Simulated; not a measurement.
# CH12N4OTi: results and run times by method

CH12N4OTi has 19 atoms, and is taken here as neutral and with spin multiplicity 1. A run at the CCSD(T)/def2-TZVPP level took 23 s, on one NVIDIA H100 GPU and 2 threads of an AMD EPYC 7R13 (Zen 3).

Neighbour distances include: Ti–O 2.65 Å, Ti–N 1.87 to 1.94 Å, C–O 1.40 Å, O–H 0.99 Å. Single points, run with an electronic-structure code. Settings: def2-TZVPP.

| Method | Energy (hartree) | Dipole (D) | Wall time | Hardware | Notes |
| --- | --- | --- | --- | --- | --- |
| LDA | −1184.54026 | 1.17 | 2.8 s | 8 threads, AMD EPYC 7R43 (Zen 3) | also forces |
| PBE-D4 | −1188.70769 | 1.12 | 3.7 s | 8 threads, AMD EPYC 7R43 (Zen 3) | also forces |
| B97M-V | −1189.03394 | 1.08 | 11 s | 8 threads, AMD EPYC 7R43 (Zen 3) | also forces |
| r²SCAN-D4 | −1189.10618 | 1.13 | 5.9 s | 8 threads, AMD EPYC 7R43 (Zen 3) | also forces |
| B3LYP-D4 | −1189.36354 | 1.13 | 7.7 s | 8 threads, AMD EPYC 7R43 (Zen 3) | also forces |
| PBE0-D4 | −1188.72339 | 1.13 | 7.3 s | 8 threads, AMD EPYC 7R43 (Zen 3) | also forces |
| ωB97M-V | −1189.09458 | 1.09 | 14 s | 8 threads, AMD EPYC 7R43 (Zen 3) | also forces |
| PBE-QIDH | −1188.55051 | – | 11 s | 8 threads, AMD EPYC 7R43 (Zen 3) |  |
| MP2 | −1187.92112 | – | 7.4 s | 8 threads, AMD EPYC 7R43 (Zen 3) |  |
| CCSD(T) | −1188.04319 | – | 23 s | 1 × NVIDIA H100 + 2 threads, AMD EPYC 7R13 (Zen 3) |  |

At the same numerical settings on the same kind of machine, r²SCAN-D4 took about 1.6 times as long as PBE-D4, and ωB97M-V about 3.9 times. No ratio to PBE-D4 is drawn for PBE-QIDH, MP2 or CCSD(T), since the runs differ in hardware or settings.

The MP2 run was launched with `dft run input.yaml --threads 8 --pin off --max-ram 18432MiB --backend cpu --events-out ev --progress --plain --runs-dir out`.

Each time is the wall time of a single run on a host shared with other jobs, which makes it rough. Other jobs may have used the GPU too. The program was a development build of December 2026, and later builds may differ in speed. Unless noted, its times include a search for a lower state from other starts. The results hold for the settings shown, and need not be converged.
